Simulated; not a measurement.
# How long does PBE0 take for Li8Sn?

Li8Sn has 9 atoms, and is taken here as neutral and with spin multiplicity 3, which need not be its ground state. A run at the PBE0-D4/def2-TZVP level (162 basis functions) needed 16 s, on 4 threads of an Arm Neoverse V1.

Neighbour distances: Li–Sn 2.67 to 2.69 Å, Li–Li 2.85 to 3.19 Å. Single points, computed with an electronic-structure code. Settings: def2-TZVP (162 functions); unrestricted; no search from other starts; core potential. Hardware for each run: 4 threads of an Arm Neoverse V1.
- PBE-D4 (started from an earlier run): 12 s; energy −274.33347 hartree
- r²SCAN-D4 (started from an earlier run): 28 s; energy −274.55379 hartree
- PBE0-D4: 16 s; energy −274.37236 hartree

No ratio to PBE-D4 is drawn for r²SCAN-D4 or PBE0-D4, because of different settings or a start from an earlier run.

The PBE0-D4 run was launched with `dft run in.yaml --threads 4 --pin off --events-out ev --progress --plain --max-ram 3916MiB`.

Times are wall-clock times, each measured once on a shared host, where other jobs can slow it. The times of the program are those of a development build of December 2026. Results belong to these settings; their convergence is not shown here.
